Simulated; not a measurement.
# How long does HSE06 take for NaHf32O64?

The system is a supercell of composition NaHf32O64 with a charge of −1 per cell. A run at the HSE06 level (97 atoms, 1×1×1 shifted k mesh) took 56 s, on one NVIDIA GB200 GPU and 8 threads of an Arm Neoverse V2. Every run below took under a minute.

Cell: 97 atoms, edges of 10.192, 10.353 and 10.541 Å, angles of 90°, 99.6° and 90°, 11.31 Å³ per atom. Single point with forces, populations and analysis of states, computed with an electronic-structure code. Settings: plane waves to 420 eV with PAW; a 1×1×1 shifted k mesh; no spin polarisation; symmetry off. HSE06 took 56 s on one NVIDIA GB200 GPU and 8 threads of an Arm Neoverse V2. Result: gap 0.71 eV, largest force 0.497 eV/Å.

Starting cell: 97 atoms, edges of 10.192, 10.353 and 10.541 Å, angles of 90°, 99.6° and 90°, 11.31 Å³ per atom. Its atoms' positions may differ from those above. Relaxation of the atoms, computed with an electronic-structure code. Further output: populations. Settings: plane waves to 420 eV with PAW; a 1×1×1 shifted k mesh; no spin polarisation; symmetry off. PBEsol took 20 s on one NVIDIA GB200 GPU and 8 threads of an Arm Neoverse V2. Result: gap 0.27 eV.

The HSE06 run was launched with `dft run in.yaml --threads 8 --pin off --max-ram 118750MiB --runs-dir r --events-out ev --progress --plain --backend cuda --devices 0, --max-vram 170GiB`.

Times are wall-clock times, each measured once on a shared host, where other jobs can slow it. Other jobs may have used the GPU too. The program was a development build of December 2026, and later builds may differ in speed. Gaps lie between the cell's highest filled and lowest empty level on the k mesh. The results hold for the settings shown, and need not be converged.
